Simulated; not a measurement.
What PBEsol and HSE06 cost for Zn32Se33

The system is a supercell of composition Zn32Se33. A run at the HSE06 level (65 atoms, 1×1×1 shifted k mesh) finished in 42 s, on one NVIDIA GB200 GPU and 8 threads of an Arm Neoverse V2. Every run below took under a minute.

Cell: 65 atoms, edges of 11.267 Å, angles of 90°, 22.00 Å³ per atom. Single point with forces, populations and analysis of states, computed with an electronic-structure code. Settings: plane waves to 420 eV with PAW; a 1×1×1 shifted k mesh; no spin polarisation; symmetry off. HSE06 took 42 s on one NVIDIA GB200 GPU and 8 threads of an Arm Neoverse V2. Result: gap 3.06 eV, largest force 0.395 eV/Å.

Starting cell: 65 atoms, edges of 11.267 Å, angles of 90°, 22.00 Å³ per atom. Its atoms' positions may differ from those above. Relaxation of the atoms, run with an electronic-structure code. Further output: populations. Settings: plane waves to 420 eV with PAW; a 1×1×1 shifted k mesh; no spin polarisation; symmetry off. PBEsol took 9.2 s on one NVIDIA GB200 GPU and 8 threads of an Arm Neoverse V2. Result: gap 1.91 eV.

The HSE06 run was launched with:
    dft run in.yaml --threads 8 --pin off --max-ram 118750MiB --runs-dir r --events-out ev --progress --plain --backend cuda --devices 0, --max-vram 170GiB

Times are wall-clock times, each measured once on a host shared with other jobs, which makes it rough. Other jobs may have used the GPU too. The program was a development build of December 2026, and later builds may differ in speed. Gaps lie between the cell's highest filled and lowest empty level on the k mesh. Results belong to these settings; their convergence is not shown here.
